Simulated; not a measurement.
# How long does r²SCAN take for C2H3GaS2?

C2H3GaS2 (SMILES C1=[C]2[Ga-2]=[S+2]12.S) has 8 atoms, and is taken here as neutral and with spin multiplicity 1. A run at the r²SCAN-D4/def2-SVP level (111 basis functions) needed 4.5 s, on 2 threads of an Intel Xeon at 2.5 GHz (Skylake/Cascade Lake).

Neighbour distances include: Ga–S 2.57 Å, Ga–C 2.21 Å, C–S 1.81 to 2.04 Å, C–C 1.29 Å. No bond of normal length joins C2HGaS and H2S, which come within 3.09 Å. Single points, computed with an electronic-structure code. Each run used 2 threads of an Intel Xeon at 2.5 GHz (Skylake/Cascade Lake).
- r²SCAN-D4 (def2-SVP, 111 functions; no search from other starts): 4.5 s; energy −2798.49447 hartree
- HF (STO-3G, 49 functions): 6.6 s; energy −2763.57084 hartree

No cost ratio is given, since the runs differ in settings.

The r²SCAN-D4/def2-SVP run was launched with `dft run input.yaml --threads 2 --pin off --max-ram 4350MiB --events-out events.jsonl --progress --plain --runs-dir runs`.

Times are wall-clock times, each measured once on a shared host, where other jobs can slow it. The times of the program are those of a development build of December 2026. Unless noted, its times include a search for a lower state from other starts. Results belong to these settings; their convergence is not shown here.
